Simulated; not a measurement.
# How long does r²SCAN take for Li2ZrW3In2?

The system is a crystal of composition Li2ZrW3In2. A run at the r²SCAN level (8 atoms, 12×12×2 k mesh) took 80 s, on 1 thread of an Intel Xeon Platinum 8259CL (Cascade Lake). Every run below took under five minutes.

Starting cell: 8 atoms, space group Cmmm, edges of 5.829, 5.829 and 4.204 Å, angles of 90°, 90° and 94.4°, 17.80 Å³ per atom. Relaxation of cell and atoms, computed with an electronic-structure code. Settings: plane waves to 420 eV with PAW; a 3×3×4 k mesh; no spin polarisation. PBE took 47 s on 1 thread of an Intel Xeon Platinum 8259CL (Cascade Lake). Result: relaxed volume 17.45 Å³/atom, no gap.

Another cell: 8 atoms, space group Cmmm, edges of 2.863, 2.863 and 18.921 Å, angles of 90°, 90° and 109.4°, 18.28 Å³ per atom. Single point with forces and stress, computed with an electronic-structure code. Settings: plane waves to 500 eV with PAW; a 12×12×2 k mesh; no spin polarisation. r²SCAN took 80 s on 1 thread of an Intel Xeon Platinum 8259CL (Cascade Lake). Result: no gap, pressure −2.0 GPa, largest force 0.192 eV/Å.

The r²SCAN run was launched with `dft run input.yaml --threads 1 --pin off --max-ram 2560MiB --backend cpu --events-out ev --progress --plain --runs-dir out`.

Each time is the wall time of a single run on a host shared with other jobs, which makes it rough. The times of the program are those of a development build of December 2026. Results belong to these settings; their convergence is not shown here.
